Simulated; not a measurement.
C2H3Se: results and run times by method

C2H3Se (SMILES C=C[Se]) has 6 atoms, and is taken here as neutral and with spin multiplicity 2. A run at the CCSD(T)/cc-pVDZ level (70 basis functions) finished in 42 s, on 1 thread of an Arm Neoverse V2. Every run below took under a minute.

Neighbour distances: C–Se 1.85 Å, C–C 1.34 Å, C–H 1.08 to 1.09 Å. Single points, run with an electronic-structure code. Settings: cc-pVDZ (70 functions); unrestricted. Each one ran with 1 thread of an Arm Neoverse V2.

Method    Energy (hartree)  Correlation energy (hartree)  Wall time  Notes
PBE       −2479.02051       –                             12 s
SVWN5     −2475.33340       –                             5.7 s
r²SCAN    −2479.42882       –                             29 s
HF        −2477.26723       –                             6.6 s
BHLYP     −2479.42845       –                             19 s
HSE06     −2479.10725       –                             26 s
PBE0      −2479.10862       –                             21 s
PBE-QIDH  −2478.70550       –                             21 s       11 frozen orbitals
MP2       −2477.62977       −0.36253                      6.6 s      11 frozen orbitals
RPA@PBE   −2477.86207       −0.63052                      20 s       11 frozen orbitals
CCSD(T)   −2477.68638       −0.41914                      42 s       11 frozen orbitals

No ratio to PBE is drawn for the higher levels, because of different settings or searches for a lower state. ⟨S²⟩ of the unrestricted determinant reaches 0.94, against 0.75 for a pure spin state. MP2 gives 86 % of the correlation energy of CCSD(T).

The CCSD(T) run was launched with:
    dft run input.yaml --threads 1 --pin off --max-ram 2610MiB --events-out events.jsonl --progress --plain --runs-dir runs

Each time is the wall time of a single run on a shared host, where other jobs can slow it. The times of the program are those of a development build of December 2026. Unless noted, its times include a search for a lower state from other starts. The results hold for the settings shown, and need not be converged.
